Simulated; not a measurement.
# How long does r²SCAN take for La2GaAs3?

The system is a crystal of composition La2GaAs3. A run at the r²SCAN level (6 atoms, 8×8×8 k mesh) took 28 s, on 2 threads of an Arm Neoverse V2. Every run below took under a minute.

Cell: 6 atoms, space group I4/mmm, edges of 9.489 Å, angles of 153.9°, 153.9° and 37.2°, 27.46 Å³ per atom. Single points with forces and stress, computed with an electronic-structure code. Settings: an 8×8×8 k mesh; no spin polarisation. Each one ran with 2 threads of an Arm Neoverse V2.
- PBE (plane waves to 420 eV with PAW; also bands on a path): 16 s; no gap, pressure 0.5 GPa, largest force 0.098 eV/Å
- r²SCAN (plane waves to 500 eV with PAW): 28 s; no gap, pressure 0.0 GPa, largest force 0.001 eV/Å

No ratio is drawn from the two times, since the runs differ in settings.

The r²SCAN run was launched with `dft run input.yaml --threads 2 --pin off --max-ram 3686MiB --backend cpu --events-out ev --progress --plain --runs-dir out`.

Each time is the wall time of a single run on a shared host, where other jobs can slow it. The program was a development build of December 2026, and later builds may differ in speed. Results belong to these settings; their convergence is not shown here.
